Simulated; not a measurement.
# CH7MgNSn at 2 levels of theory: results, times and hardware

CH7MgNSn has 11 atoms, and is taken here as neutral and with spin multiplicity 1. A run at the r²SCAN-D4/def2-SVP level (107 basis functions) finished in 2.4 s, on 2 threads of an Arm Neoverse V1. Every run below took under ten seconds.

Neighbour distances include: Mg–Sn 2.86 Å, Sn–N 2.22 Å, Sn–C 2.26 Å, Mg–N 2.14 Å. Single points, run with an electronic-structure code. Hardware for each run: 2 threads of an Arm Neoverse V1.

| Method | Basis | Energy (hartree) | Wall time | Notes |
| --- | --- | --- | --- | --- |
| r²SCAN-D4 | def2-SVP (107 functions) | −511.30941 | 2.4 s | no search from other starts; core potential |
| HF | STO-3G (53 functions) | −6255.63900 | 0.42 s |  |

No cost ratio is given, since the runs differ in settings.

The r²SCAN-D4/def2-SVP run was launched with `dft run input.yaml --threads 2 --pin off --max-ram 4350MiB --events-out events.jsonl --progress --plain --runs-dir runs`.

Each time is the wall time of a single run on a host shared with other jobs, which makes it rough. The times of the program are those of a development build of December 2026. Unless noted, its times include a search for a lower state from other starts. Results belong to these settings; their convergence is not shown here.
